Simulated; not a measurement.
# How long does CCSD(T) take for Na2Li5?

Na2Li5 has 7 atoms, and is taken here with a charge of −1 and with spin multiplicity 1. A run at the CCSD(T)/def2-TZVPPD level (180 basis functions) finished in 2.2 min, on 2 threads of an Arm Neoverse V1, building on an earlier run. Every run below took under five minutes.

Neighbour distances: Na–Li 3.09 to 3.37 Å, Li–Li 2.85 to 3.04 Å. Single points, run with an electronic-structure code. Settings: no search from other starts; started from an earlier run. Hardware for each run: 2 threads of an Arm Neoverse V1.
- PBE (def2-TZVPD, 155 functions; also forces): 4.0 s; energy −361.87867 hartree, HOMO–LUMO gap 0.42 eV
- r²SCAN (def2-TZVPD, 155 functions): 8.5 s; energy −362.12062 hartree, HOMO–LUMO gap 0.51 eV
- CAM-B3LYP (def2-TZVPD, 155 functions): 6.5 s; energy −362.09659 hartree, HOMO–LUMO gap 2.21 eV
- PBE0 (def2-TZVPD, 155 functions): 4.3 s; energy −361.92153 hartree, HOMO–LUMO gap 1.18 eV
- ωB97M-V (def2-TZVPD, 155 functions): 27 s; energy −362.11093 hartree, HOMO–LUMO gap 2.78 eV
- CCSD(T) (def2-TZVPPD, 180 functions; 2 frozen orbitals): 2.2 min; energy −361.63138 hartree, correlation energy −0.69777 hartree

No ratio to PBE/def2-TZVPD is drawn for the higher levels, since the runs differ in settings. The highest filled level lies above zero in at least one run, where the extra charge is then held only by the finite basis.

The CCSD(T)/def2-TZVPPD run was launched with `dft run in.yaml --threads 2 --pin off --events-out ev --progress --plain --max-ram 4352MiB`.

Times are wall-clock times, each measured once on a shared host, where other jobs can slow it. The program was a development build of December 2026, and later builds may differ in speed. The results hold for the settings shown, and need not be converged.
